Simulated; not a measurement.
# How long does HSE06 take for Al16GeN15?

The system is a supercell of composition Al16GeN15. A run at the HSE06 level (32 atoms, 1×1×1 shifted k mesh) needed 38 s, on 8 threads of an Arm Neoverse V1, building on an earlier run. Every run below took under a minute.

Cell: 32 atoms, edges of 6.260, 6.260 and 10.035 Å, angles of 90°, 90° and 120°, 10.64 Å³ per atom. Single points with forces, run with an electronic-structure code. Settings: a 1×1×1 shifted k mesh; spin-polarised; total moment held. Each run used 8 threads of an Arm Neoverse V1.
- LDA (plane waves to 420 eV with PAW (an earlier set)): 3.7 s; gap 0.43 eV, largest force 0.136 eV/Å, net moment 1.00 μB
- PBE (plane waves to 550 eV with PAW (an earlier set)): 5.2 s; gap 0.58 eV, largest force 0.031 eV/Å, net moment 1.00 μB
- r²SCAN (plane waves to 500 eV with PAW (an earlier set)): 8.5 s; gap 0.95 eV, largest force 0.176 eV/Å, net moment 1.00 μB
- HSE06 (plane waves to 420 eV with PAW (an earlier set); started from an earlier run; also populations, field gradients and analysis of states): 38 s; gap 1.60 eV, largest force 0.136 eV/Å, net moment 1.00 μB

No ratio to PBE is drawn for r²SCAN or HSE06, since the runs differ in settings. From LDA to HSE06 the gap goes from 0.43 to 1.60 eV. At one k point in this cell, the results of HSE06 may be off.

The HSE06 run was launched with `dft run input.yaml --threads 8 --pin off --max-ram 18841MiB --backend cpu --events-out ev --progress --plain --runs-dir out`.

Times are wall-clock times, each measured once on a host shared with other jobs, which makes it rough. The times of the program are those of a development build of December 2026. With spin, its times can include a search for a lower state. Gaps lie between the cell's highest filled and lowest empty level on the k mesh. The 1×1×1 mesh is coarse, and a denser one would cost more. Results belong to these settings; their convergence is not shown here.
